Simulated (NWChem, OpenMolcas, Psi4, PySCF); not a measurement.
The cost of calculations on C3H8Si

C3H8Si has 12 atoms, and is taken here with a charge of +1 and with spin multiplicity 2. A run at the CCSD(T)/6-31G* level (76 basis functions) took 44 s in Psi4, on 1 thread of an AMD EPYC 9R45 (Zen 5).

Neighbour distances: Si–C 1.90 to 2.31 Å, C–C 1.51 to 1.53 Å, Si–H 1.53 Å, C–H 1.09 to 1.15 Å. Single points, computed with Psi4 1.11. Settings: 6-31G* (76 functions); unrestricted.

Method   Energy (hartree)  Correlation energy (hartree)  Wall time  Hardware                         Notes
PBE      −407.91495        –                             30 s       1 thread, AMD EPYC 9R45 (Zen 5)  also forces
r²SCAN   −408.12765        –                             77 s       1 thread, AMD EPYC 9R45 (Zen 5)  also forces
HF       −406.82568        –                             11 s       1 thread, AMD EPYC 7R43 (Zen 3)  also forces
B3LYP    −408.25779        –                             28 s       1 thread, AMD EPYC 9R45 (Zen 5)
PBE0     −407.96579        –                             33 s       1 thread, AMD EPYC 9R45 (Zen 5)  also forces
ωB97M-V  −408.13558        –                             4.1 min    1 thread, AMD EPYC 9R45 (Zen 5)
B2PLYP   −407.94225        –                             64 s       1 thread, AMD EPYC 7R43 (Zen 3)  8 frozen orbitals; density fitting for correlation
MP2      −407.27661        −0.45092                      10 s       1 thread, AMD EPYC 7R43 (Zen 3)  8 frozen orbitals
MP3      −407.31778        −0.49209                      17 s       1 thread, AMD EPYC 7R43 (Zen 3)  8 frozen orbitals
CCSD     −407.33003        −0.50435                      59 s       1 thread, AMD EPYC 7R43 (Zen 3)  8 frozen orbitals
CCSD(T)  −407.34627        −0.52059                      44 s       1 thread, AMD EPYC 9R45 (Zen 5)  8 frozen orbitals

At the same numerical settings on the same kind of machine, MP3 took about 1.6 times as long as MP2, and CCSD about 5.6 times. No ratio to MP2 is drawn for CCSD(T), since the runs differ in hardware. MP2 gives 87 % of the correlation energy of CCSD(T).

The geometry is the same as above. Single points, computed with PySCF 2.14.0. Settings: 6-31G* (76 functions); unrestricted.

Method   Energy (hartree)  Correlation energy (hartree)  Hardware                                       Notes
PBE      −407.91495        –                             1 thread, Intel Xeon 6975P-C (Granite Rapids)
r²SCAN   −408.12765        –                             1 thread, Intel Xeon 6975P-C (Granite Rapids)
PBE0     −407.96579        –                             1 thread, Intel Xeon 6975P-C (Granite Rapids)
B2PLYP   −407.94232        –                             1 thread, Arm Neoverse V1                      8 frozen orbitals
CCSD(T)  −407.34627        −0.52059                      1 thread, Intel Xeon 6975P-C (Granite Rapids)  8 frozen orbitals

The geometry is the same as above. Single points, run with OpenMolcas 26.06. Settings: 6-31G* (76 functions). Each run used 1 thread of an Intel Xeon 6975P-C (Granite Rapids).

Method   Energy (hartree)  Notes
PBE      −407.91495        unrestricted
r²SCAN   −408.12765        unrestricted
HF       −406.82568        unrestricted
PBE0     −407.96579        unrestricted
CCSD(T)  −407.34626        8 frozen orbitals; restricted open-shell

The geometry is the same as above. Single points, run with NWChem 7.3.0. Settings: 6-31G* (76 functions); unrestricted.

Method  Energy (hartree)  Correlation energy (hartree)  Hardware                                             Notes
PBE     −407.91495        –                             1 thread, Intel Xeon 6975P-C (Granite Rapids)
HF      −406.82568        –                             1 thread, Intel Xeon Platinum 8259CL (Cascade Lake)
B3LYP   −408.25779        –                             1 thread, Intel Xeon 6975P-C (Granite Rapids)
MP2     −407.27661        −0.45092                      1 thread, Intel Xeon Platinum 8259CL (Cascade Lake)  8 frozen orbitals

On like hardware and at like settings, B3LYP took about as long as PBE. No ratio to PBE is drawn for MP2, since the runs differ in hardware and settings.

The CCSD(T) (Psi4) run was launched with:
    psi4 -n 1 calc.inp calc.out

Each time is the wall time of a single run on a host shared with other jobs, which makes it rough. The results hold for the settings shown, and need not be converged.
